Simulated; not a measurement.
# What PBE and CCSD(T) cost for B2Sb2

B2Sb2 has 4 atoms, and is taken here as neutral and with spin multiplicity 1. A run at the CCSD(T)/def2-TZVPP level (162 basis functions) finished in 52 s, on 4 threads of an Arm Neoverse V2, building on an earlier run. Every run below took under a minute.

Neighbour distances: Sb–Sb 2.91 Å, B–Sb 2.12 to 2.40 Å, B–B 1.60 Å. Single points, computed with an electronic-structure code. Settings: no search from other starts; core potential; started from an earlier run. Hardware for each run: 4 threads of an Arm Neoverse V2.

| Method | Basis | Energy (hartree) | Correlation energy (hartree) | HOMO–LUMO gap (eV) | Wall time | Notes |
| --- | --- | --- | --- | --- | --- | --- |
| PBE-D4 | def2-TZVP (162 functions) | −530.04863 | – | 0.78 | 1.4 s |  |
| r²SCAN-D4 | def2-TZVP (162 functions) | −530.27298 | – | 0.90 | 3.2 s |  |
| HSE06-D4 | def2-TZVP (162 functions) | −530.05504 | – | 1.35 | 2.0 s |  |
| PBE0-D4 | def2-TZVP (162 functions) | −530.06064 | – | 2.07 | 2.3 s |  |
| B2PLYP | def2-TZVP (162 functions) | −529.65354 | – | – | 8.5 s | 10 frozen orbitals; also forces |
| MP2 | def2-TZVP (162 functions) | −528.64614 | −0.88717 | – | 4.1 s | 10 frozen orbitals |
| RPA@PBE | def2-TZVP (162 functions) | −528.95214 | −1.24391 | – | 6.0 s | 10 frozen orbitals |
| CCSD(T) | def2-TZVPP (162 functions) | −528.67109 | −0.91212 | – | 52 s | 10 frozen orbitals |

No ratio to PBE-D4/def2-TZVP is drawn for the higher levels, because of different settings or a start from an earlier run.

The CCSD(T)/def2-TZVPP run was launched with `dft run in.yaml --threads 4 --pin off --events-out ev --progress --plain --max-ram 4787MiB`.

Times are wall-clock times, each measured once on a host shared with other jobs, which makes it rough. The times of the program are those of a development build of December 2026. Results belong to these settings; their convergence is not shown here.
